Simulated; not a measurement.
# InHSO: results and run times by method

InHSO (SMILES [H].[O]1[S]=[In]1) has 4 atoms, and is taken here as neutral and with spin multiplicity 3, which need not be its ground state. A run at the r²SCAN-D4/def2-SVP level (63 basis functions) needed 5.1 s, on 1 thread of an Intel Xeon at 2.5 GHz (Skylake/Cascade Lake). Every run below took under a minute.

Neighbour distances: In–S 2.68 Å, In–O 2.27 Å, S–O 1.56 Å. No bond of normal length joins InSO and H, which come within 2.14 Å. Single points, computed with an electronic-structure code. Settings: unrestricted. Each run used 1 thread of an Intel Xeon at 2.5 GHz (Skylake/Cascade Lake).

| Method | Basis | Energy (hartree) | Wall time | Notes |
| --- | --- | --- | --- | --- |
| r²SCAN-D4 | def2-SVP (63 functions) | −663.87424 | 5.1 s | no search from other starts; core potential |
| HF | STO-3G (42 functions) | −6150.29633 | 9.9 s |  |

No cost ratio is given, since the runs differ in settings.

The r²SCAN-D4/def2-SVP run was launched with `dft run input.yaml --threads 1 --pin off --max-ram 2610MiB --events-out events.jsonl --progress --plain --runs-dir runs`.

Times are wall-clock times, each measured once on a shared host, where other jobs can slow it. The times of the program are those of a development build of December 2026. Unless noted, its times include a search for a lower state from other starts. Results belong to these settings; their convergence is not shown here.
